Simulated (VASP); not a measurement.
# Ge6Cl2: results and run times by method

The system is a slab of composition Ge6Cl2. A run at the r²SCAN level (8 atoms, 4×4×1 k mesh) finished in 12 min in VASP, with 1 MPI rank on an Intel Xeon.

Cell: 8 atoms, edges of 4.013, 4.013 and 22.873 Å, angles of 90°, 90° and 120°. Single points with forces and stress, run with VASP 6.6.1. Settings: no spin polarisation. Each run used 1 MPI rank on an Intel Xeon.

| Method | Basis | k mesh | Gap (eV) | Largest force (eV/Å) | Wall time |
| --- | --- | --- | --- | --- | --- |
| PBEsol | PAW (Cl, Ge_d), 410 eV | 6×6×1 | 0.27 | 0.044 | 7.6 min |
| r²SCAN | PAW (Cl, Ge_d), 450 eV | 4×4×1 | 0.59 | 0.072 | 12 min |

No ratio is drawn from the two times, since the runs differ in settings. The time of r²SCAN includes a first step with PBE, which took 3.4 min.

Each step of the r²SCAN run was launched with `mpirun -np 1 vasp_std > vasp.out`.

Each time is the wall time of a single run on a host shared with other jobs, which makes it rough. Gaps lie between the cell's highest filled and lowest empty level on the k mesh. The results hold for the settings shown, and need not be converged.
